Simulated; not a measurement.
# CH6BGeLi at 2 levels of theory: results, times and hardware

CH6BGeLi has 10 atoms, and is taken here as neutral and with spin multiplicity 1. A run at the r²SCAN-D4/def2-SVP level (99 basis functions) finished in 2.6 s, on 2 threads of an Arm Neoverse V1. Every run below took under ten seconds.

Neighbour distances include: Ge–C 1.83 Å, B–Ge 2.52 Å, Li–Ge 2.72 Å, B–C 1.50 Å. No bond of normal length joins CH4BGeLi, H and H, which come within 0.81 Å. Single points, computed with an electronic-structure code. Each one ran with 2 threads of an Arm Neoverse V1.

| Method | Basis | Energy (hartree) | Wall time | Notes |
| --- | --- | --- | --- | --- |
| r²SCAN-D4 | def2-SVP (99 functions) | −2150.56716 | 2.6 s | no search from other starts |
| HF | STO-3G (39 functions) | −2124.20972 | 0.20 s |  |

No ratio is drawn from the two times, since the runs differ in settings.

The r²SCAN-D4/def2-SVP run was launched with `dft run input.yaml --threads 2 --pin off --max-ram 4350MiB --events-out events.jsonl --progress --plain --runs-dir runs`.

Times are wall-clock times, each measured once on a host shared with other jobs, which makes it rough. The program was a development build of December 2026, and later builds may differ in speed. Unless noted, its times include a search for a lower state from other starts. The results hold for the settings shown, and need not be converged.
